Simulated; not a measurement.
# The cost of calculations on SiPH3Se

SiPH3Se (SMILES [SiH2][PH+]=[Se]) has 6 atoms, and is taken here with a charge of +1 and with spin multiplicity 2. A run at the r²SCAN-D4/def2-SVP level (83 basis functions) took 6.0 s, on 1 thread of an Arm Neoverse V1. Every run below took under ten seconds.

Neighbour distances: P–Se 2.21 Å, Si–P 2.23 Å, P–H 1.41 Å, Si–H 1.46 to 1.47 Å. Single points, run with an electronic-structure code. Settings: unrestricted. Each one ran with 1 thread of an Arm Neoverse V1.
- r²SCAN-D4 (def2-SVP, 83 functions; no search from other starts): 6.0 s; energy −3033.31552 hartree
- HF (STO-3G, 39 functions): 1.5 s; energy −2997.60449 hartree

No cost ratio is given, since the runs differ in settings.

The r²SCAN-D4/def2-SVP run was launched with `dft run input.yaml --threads 1 --pin off --max-ram 2610MiB --events-out events.jsonl --progress --plain --runs-dir runs`.

Each time is the wall time of a single run on a shared host, where other jobs can slow it. The times of the program are those of a development build of December 2026. Unless noted, its times include a search for a lower state from other starts. Results belong to these settings; their convergence is not shown here.
